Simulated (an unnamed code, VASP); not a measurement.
# The cost of calculations on ScTl2P3

The system is a crystal of composition ScTl2P3. A relaxation of cell and atoms at the r²SCAN+rVV10 level (6 atoms, 6×6×4 k mesh) took 31 min in VASP, with 1 MPI rank on an Intel Xeon.

Starting cell: 6 atoms, space group P6/mmm, edges of 5.322, 5.322 and 5.276 Å, angles of 90°, 90° and 120°, 21.56 Å³ per atom. Relaxation of cell and atoms, run with VASP 6.6.1. Settings: plane waves to 550 eV with PAW (P, Sc_sv, Tl_d); a 6×6×4 k mesh; no spin polarisation. r²SCAN+rVV10 took 31 min with 1 MPI rank on an Intel Xeon. Result: relaxed volume 22.12 Å³/atom, no gap.

The time of r²SCAN+rVV10 includes a first relaxation with PBE, which took 6.2 min.

Starting cell: 6 atoms, space group P6/mmm, edges of 7.033, 7.033 and 3.881 Å, angles of 90°, 90° and 120°, 27.71 Å³ per atom. Relaxation of cell and atoms, run with the unnamed code. Further output: fields on a grid. Settings: plane waves to 420 eV with PAW; a 6×6×6 k mesh; no spin polarisation; PBEsol. Result: relaxed volume 21.56 Å³/atom, no gap.

Each step of the r²SCAN+rVV10 run was launched with `mpirun -np 1 vasp_std > vasp.out`.

Each time is the wall time of a single run on a host shared with other jobs, which makes it rough. The unnamed code was a development build of December 2026. The results hold for the settings shown, and need not be converged.
